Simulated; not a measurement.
How long does CCSD(T) take for C4H11AlS?

C4H11AlS (SMILES CC(C)(C)[S][AlH2]) has 17 atoms, and is taken here as neutral and with spin multiplicity 1. A run at the CCSD(T)/def2-SVP level (147 basis functions) finished in 23 s, on 4 threads of an Arm Neoverse V2. Every run below took under a minute.

Neighbour distances include: Al–S 2.19 Å, C–S 1.90 Å, C–C 1.53 to 1.54 Å, Al–H 1.58 Å. Single points, computed with an electronic-structure code. Hardware for each run: 4 threads of an Arm Neoverse V2.

Method   Basis                       Energy (hartree)  Correlation energy (hartree)  Wall time  Notes
MP2      def2-TZVPP (362 functions)  −798.40284        −0.97036                      9.6 s      14 frozen orbitals
CCSD(T)  def2-SVP (147 functions)    −797.93203        −0.89009                      23 s       14 frozen orbitals

No cost ratio is given, since the runs differ in settings.

Another geometry was used too. Neighbour distances include: Al–S 2.18 Å, C–S 1.88 Å, C–C 1.52 Å, Al–H 1.54 Å. Single point, run with an electronic-structure code. Settings: def2-SVP (147 functions); no search from other starts. r²SCAN-D4 took 2.0 s on 4 threads of an Arm Neoverse V2. Result: energy −799.21445 hartree.

The CCSD(T)/def2-SVP run was launched with:
    dft run input.yaml --threads 4 --pin off --max-ram 7830MiB --events-out events.jsonl --progress --plain --runs-dir runs

Each time is the wall time of a single run on a shared host, where other jobs can slow it. The times of the program are those of a development build of December 2026. Unless noted, its times include a search for a lower state from other starts. Results belong to these settings; their convergence is not shown here.
